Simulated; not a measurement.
# C5H6FNO at 3 levels of theory: results, times and hardware

C5H6FNO (SMILES CC1(F)CC=NC1=O) has 14 atoms, and is taken here as neutral and with spin multiplicity 1. A run at the CCSD(T)/def2-SVP level (142 basis functions) took 36 s, on 4 threads of an Arm Neoverse V1.

Neighbour distances include: C–F 1.40 Å, C–O 1.21 Å, C–N 1.29 to 1.44 Å, C–C 1.51 to 1.57 Å. Single points, run with an electronic-structure code. Each one ran with 4 threads of an Arm Neoverse V1.

| Method | Basis | Energy (hartree) | Correlation energy (hartree) | Wall time | Notes |
| --- | --- | --- | --- | --- | --- |
| MP2 | def2-TZVPP (332 functions) | −423.21069 | −1.47603 | 9.6 s | 8 frozen orbitals |
| CCSD(T) | def2-SVP (142 functions) | −422.51674 | −1.27743 | 36 s | 8 frozen orbitals |

No ratio is drawn from the two times, since the runs differ in settings.

Another geometry was used too. Neighbour distances include: C–F 1.39 Å, C–O 1.19 Å, C–N 1.27 to 1.41 Å, C–C 1.50 to 1.56 Å. Single point, run with an electronic-structure code. Settings: def2-SVP (142 functions); no search from other starts. r²SCAN-D4 took 1.9 s on 4 threads of an Arm Neoverse V1. Result: energy −423.40276 hartree.

The CCSD(T)/def2-SVP run was launched with `dft run input.yaml --threads 4 --pin off --max-ram 7830MiB --events-out events.jsonl --progress --plain --runs-dir runs`.

Times are wall-clock times, each measured once on a shared host, where other jobs can slow it. The program was a development build of December 2026, and later builds may differ in speed. Unless noted, its times include a search for a lower state from other starts. Results belong to these settings; their convergence is not shown here.
